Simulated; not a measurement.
# How long does CCSD(T) take for SnSiNH4Br?

SnSiNH4Br (SMILES [SiH3][NH][Sn][Br]) has 8 atoms, and is taken here as neutral and with spin multiplicity 1. A run at the CCSD(T)/def2-SVP level (110 basis functions) needed 19 s, on 2 threads of an Arm Neoverse V1.

Neighbour distances include: Sn–Br 2.56 Å, Sn–N 2.05 Å, Si–N 1.76 Å, Si–H 1.49 to 1.50 Å. Single points, run with an electronic-structure code. Settings: core potential. Each run used 2 threads of an Arm Neoverse V1.
- PBE0 (def2-TZVPD, 229 functions; also forces): 15 s; energy −3134.75818 hartree, HOMO–LUMO gap 4.97 eV, dipole 3.57 D
- MP2 (def2-TZVPP, 227 functions; 19 frozen orbitals): 10 s; energy −3132.53923 hartree, correlation energy −0.92151 hartree
- CCSD(T) (def2-SVP, 110 functions; 19 frozen orbitals): 19 s; energy −3131.76786 hartree, correlation energy −0.64841 hartree

No ratio to PBE0/def2-TZVPD is drawn for MP2/def2-TZVPP or CCSD(T)/def2-SVP, since the runs differ in settings.

Another geometry was used too. Neighbour distances include: Sn–Br 2.51 Å, Sn–N 2.08 Å, Si–N 1.75 Å, Si–H 1.46 to 1.47 Å. Single point, computed with an electronic-structure code. Settings: def2-SVP (110 functions); no search from other starts; core potential. r²SCAN-D4 took 3.3 s on 2 threads of an Arm Neoverse V1. Result: energy −3134.75941 hartree.

The CCSD(T)/def2-SVP run was launched with `dft run input.yaml --threads 2 --pin off --max-ram 4350MiB --events-out events.jsonl --progress --plain --runs-dir runs`.

Each time is the wall time of a single run on a host shared with other jobs, which makes it rough. The times of the program are those of a development build of December 2026. Unless noted, its times include a search for a lower state from other starts. The results hold for the settings shown, and need not be converged.
